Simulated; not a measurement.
# Timings for CH2SSe: r²SCAN and PBE0

CH2SSe (SMILES C1S[Se]1) has 5 atoms, and is taken here as neutral and with spin multiplicity 3, which need not be its ground state. A run at the PBE0/def2-TZVPD level (158 basis functions) finished in 5.7 s, on 1 thread of an Intel Xeon 6975P-C (Granite Rapids).

Neighbour distances: Se–S 2.26 Å, C–Se 1.96 Å, C–S 1.80 Å, C–H 1.10 Å. Single point, computed with an electronic-structure code. Settings: def2-TZVPD (158 functions); unrestricted. PBE0 took 5.7 s on 1 thread of an Intel Xeon 6975P-C (Granite Rapids). Result: energy −2838.53114 hartree.

Another geometry was used too. Neighbour distances: Se–S 2.18 Å, C–Se 1.93 Å, C–S 1.79 Å, C–H 1.08 Å. Single point, run with an electronic-structure code. Settings: def2-SVP (74 functions); unrestricted; no search from other starts. r²SCAN-D4 took 1.6 s on 1 thread of an Intel Xeon 6975P-C (Granite Rapids). Result: energy −2838.45177 hartree.

The PBE0/def2-TZVPD run was launched with `dft run input.yaml --threads 1 --pin off --max-ram 2610MiB --events-out events.jsonl --progress --plain --runs-dir runs`.

Times are wall-clock times, each measured once on a shared host, where other jobs can slow it. The program was a development build of December 2026, and later builds may differ in speed. Unless noted, its times include a search for a lower state from other starts. The results hold for the settings shown, and need not be converged.
